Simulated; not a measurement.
# TeO2: results and run times by method

The system is a crystal of composition TeO2. A run at the HSE06 level (3 atoms, 6×6×6 k mesh) finished in 30 s, on 2 threads of an Arm Neoverse V1. Every run below took under a minute.

Cell: 3 atoms, space group Fm-3m, edges of 3.809 Å, angles of 60°, 13.02 Å³ per atom. Single points with forces, stress, populations and fields on a grid, computed with an electronic-structure code. Settings: no spin polarisation. Each one ran with 2 threads of an Arm Neoverse V1.

| Method | Basis | k mesh | Gap (eV) | Pressure (GPa) | Wall time | Notes |
| --- | --- | --- | --- | --- | --- | --- |
| PBE | PAW, 420 eV | 12×12×12 | 0.84 | 0.0 | 27 s | also bands on a path, DOS and Bader charges |
| r²SCAN | PAW, 500 eV | 12×12×12 | 1.03 | −4.8 | 13 s |  |
| HSE06 | PAW, 420 eV | 6×6×6 | 1.64 | −8.8 | 30 s |  |

No ratio to PBE is drawn for r²SCAN or HSE06, since the runs differ in settings.

The HSE06 run was launched with `dft run input.yaml --threads 2 --pin off --max-ram 2662MiB --backend cpu --events-out ev --progress --plain --runs-dir out`.

Each time is the wall time of a single run on a shared host, where other jobs can slow it. The program was a development build of December 2026, and later builds may differ in speed. Gaps are read on the k mesh, which can miss the band edges. Results belong to these settings; their convergence is not shown here.
